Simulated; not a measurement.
# Timings for Li7H6: PBE, PBE0 and more

Li7H6 has 13 atoms, and is taken here with a charge of −1 and with spin multiplicity 1. A run at the PBE0-D4/def2-TZVPD level (173 basis functions) needed 4.1 s, on 2 threads of an Arm Neoverse V2, building on an earlier run. Every run below took under ten seconds.

Neighbour distances: Li–Li 2.44 to 2.86 Å, Li–H 1.79 to 1.97 Å. Single points, computed with an electronic-structure code. Settings: def2-TZVPD (173 functions); no search from other starts; started from an earlier run. Hardware for each run: 2 threads of an Arm Neoverse V2.

| Method | Energy (hartree) | HOMO–LUMO gap (eV) | Wall time |
| --- | --- | --- | --- |
| PBE-D4 | −56.17642 | 0.63 | 3.9 s |
| r²SCAN-D4 | −56.30139 | 0.66 | 7.0 s |
| PBE0-D4 | −56.21029 | 1.17 | 4.1 s |

No ratio to PBE-D4 is drawn for r²SCAN-D4 or PBE0-D4, because of a start from an earlier run. The highest filled level lies above zero in at least one run, where the extra charge is then held only by the finite basis.

The PBE0-D4 run was launched with `dft run in.yaml --threads 2 --pin off --events-out ev --progress --plain --max-ram 4352MiB`.

Times are wall-clock times, each measured once on a host shared with other jobs, which makes it rough. The times of the program are those of a development build of December 2026. Results belong to these settings; their convergence is not shown here.
